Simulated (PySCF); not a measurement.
Timings for C7H13P: ωB97X-D and PBE0

C7H13P (SMILES C=CPC1CCCC1) has 21 atoms, and is taken here as neutral and with spin multiplicity 1. An NMR calculation at the PBE0/pcSseg-1 level (208 basis functions) needed 28 s in PySCF, on 1 thread of an Intel Xeon 6975P-C (Granite Rapids). Every run below took under a minute.

Neighbour distances: C–P 1.82 to 1.86 Å, C–C 1.34 to 1.55 Å, P–H 1.43 Å, C–H 1.09 to 1.10 Å. NMR calculations, computed with PySCF 2.14.0 (with in-house routines). Settings: pcSseg-1 (208 functions); density fitting. Each one ran with 1 thread of an Intel Xeon 6975P-C (Granite Rapids).

Method   Mean C shielding (ppm)  Mean H shielding (ppm)  HOMO–LUMO gap (eV)  Wall time  Notes
PBE0     121.8                   28.38                   6.46                28 s       continuum solvent, water
ωB97X-D  122.1                   28.64                   9.96                32 s

No ratio is drawn from the two times, since the runs differ in settings.

Times are wall-clock times, each measured once on a host shared with other jobs, which makes it rough. Results belong to these settings; their convergence is not shown here.
